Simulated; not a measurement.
# The cost of calculations on AuGe63

The system is a supercell of composition AuGe63 with a charge of −2 per cell. A run at the HSE06 level (64 atoms, 1×1×1 shifted k mesh) took 91 s, on one NVIDIA H100 GPU and 11 threads of an AMD EPYC 7R13 (Zen 3). Every run below took under five minutes.

Cell: 64 atoms, edges of 11.351 Å, angles of 90°, 22.85 Å³ per atom. Single points with forces, populations and analysis of states, computed with an electronic-structure code. Settings: a 1×1×1 shifted k mesh; spin-polarised; symmetry off. Each run used one NVIDIA H100 GPU and 11 threads of an AMD EPYC 7R13 (Zen 3).
- r²SCAN (plane waves to 500 eV with PAW): 11 s; gap 0.30 eV, largest force 0.101 eV/Å, net moment 1.00 μB
- HSE06 (plane waves to 420 eV with PAW; also fields on a grid): 91 s; largest force 0.163 eV/Å

No ratio is drawn from the two times, since the runs differ in settings. At one k point in this cell, the results of HSE06 may be off.

The HSE06 run was launched with `dft run in.yaml --threads 11 --pin off --max-ram 161500MiB --runs-dir r --events-out ev --progress --plain --backend cuda --devices 0, --max-vram 75GiB`.

Each time is the wall time of a single run on a shared host, where other jobs can slow it. Other jobs may have used the GPU too. The program was a development build of December 2026, and later builds may differ in speed. With spin, its times can include a search for a lower state. Gaps lie between the cell's highest filled and lowest empty level on the k mesh. The results hold for the settings shown, and need not be converged.
